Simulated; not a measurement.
Sr4Bi2O: results and run times by method

The system is a crystal of composition Sr4Bi2O. A run at the HSE06 level (7 atoms, 4×4×4 k mesh) finished in 2.6 min, on 4 threads of an AMD EPYC 9R45 (Zen 5). Every run below took under five minutes.

Cell: 7 atoms, space group I4mm, edges of 9.533 Å, angles of 149.5°, 149.5° and 43.7°, 31.79 Å³ per atom. Single points with forces, stress and bands on a path, run with an electronic-structure code. Settings: no spin polarisation. Each one ran with 4 threads of an AMD EPYC 9R45 (Zen 5).

Method  Basis        k mesh  Gap (eV)  Pressure (GPa)  Largest force (eV/Å)  Wall time  Notes
PBE     PAW, 420 eV  8×8×8   0.92      0.6             0.049                 11 s       also fields on a grid
r²SCAN  PAW, 500 eV  8×8×8   1.30      0.0             0.002                 17 s       also fields on a grid
HSE06   PAW, 420 eV  4×4×4   1.48      −0.1            0.016                 2.6 min    also fields on a grid
PBE0    PAW, 420 eV  4×4×4   2.09      −0.1            0.016                 2.1 min

No ratio to PBE is drawn for r²SCAN, HSE06 or PBE0, since the runs differ in settings.

Starting cell: 7 atoms, space group I4mm, edges of 9.613 Å, angles of 149.6°, 149.6° and 43.5°, 32.36 Å³ per atom. Relaxation of cell and atoms, run with an electronic-structure code. Settings: plane waves to 500 eV with PAW; a 6×6×6 k mesh; no spin polarisation. r²SCAN took 38 s on 4 threads of an AMD EPYC 9R45 (Zen 5). Result: relaxed volume 31.79 Å³/atom, gap 1.30 eV.

The HSE06 run was launched with:
    dft run input.yaml --threads 4 --pin off --max-ram 5529MiB --backend cpu --events-out ev --progress --plain --runs-dir out

Times are wall-clock times, each measured once on a host shared with other jobs, which makes it rough. The program was a development build of December 2026, and later builds may differ in speed. Gaps are read on the k mesh, which can miss the band edges. The results hold for the settings shown, and need not be converged.
